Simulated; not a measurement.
What r²SCAN and CCSD(T) cost for C4H4N4

C4H4N4 (SMILES N#Cc1[nH]ncc1N) has 12 atoms, and is taken here as neutral and with spin multiplicity 1. A run at the CCSD(T)/def2-SVP level (132 basis functions) needed 35 s, on 2 threads of an Arm Neoverse V2. Every run below took under a minute.

Neighbour distances include: N–N 1.33 Å, C–N 1.18 to 1.39 Å, C–C 1.41 to 1.43 Å, N–H 1.02 Å. Single points, run with an electronic-structure code. Hardware for each run: 2 threads of an Arm Neoverse V2.

Method   Basis                       Energy (hartree)  Correlation energy (hartree)  Wall time  Notes
MP2      def2-TZVPP (304 functions)  −373.10984        −1.42702                      11 s       8 frozen orbitals
CCSD(T)  def2-SVP (132 functions)    −372.50203        −1.24297                      35 s       8 frozen orbitals

No ratio is drawn from the two times, since the runs differ in settings.

Another geometry was used too. Neighbour distances include: N–N 1.32 Å, C–N 1.15 to 1.37 Å, C–C 1.39 to 1.41 Å, N–H 1.01 Å. Single point, run with an electronic-structure code. Settings: def2-SVP (132 functions); no search from other starts. r²SCAN-D4 took 2.6 s on 2 threads of an Arm Neoverse V2. Result: energy −373.31951 hartree, HOMO–LUMO gap 3.90 eV.

The CCSD(T)/def2-SVP run was launched with:
    dft run input.yaml --threads 2 --pin off --max-ram 5220MiB --events-out events.jsonl --progress --plain --runs-dir runs

Each time is the wall time of a single run on a host shared with other jobs, which makes it rough. The program was a development build of December 2026, and later builds may differ in speed. Unless noted, its times include a search for a lower state from other starts. Results belong to these settings; their convergence is not shown here.
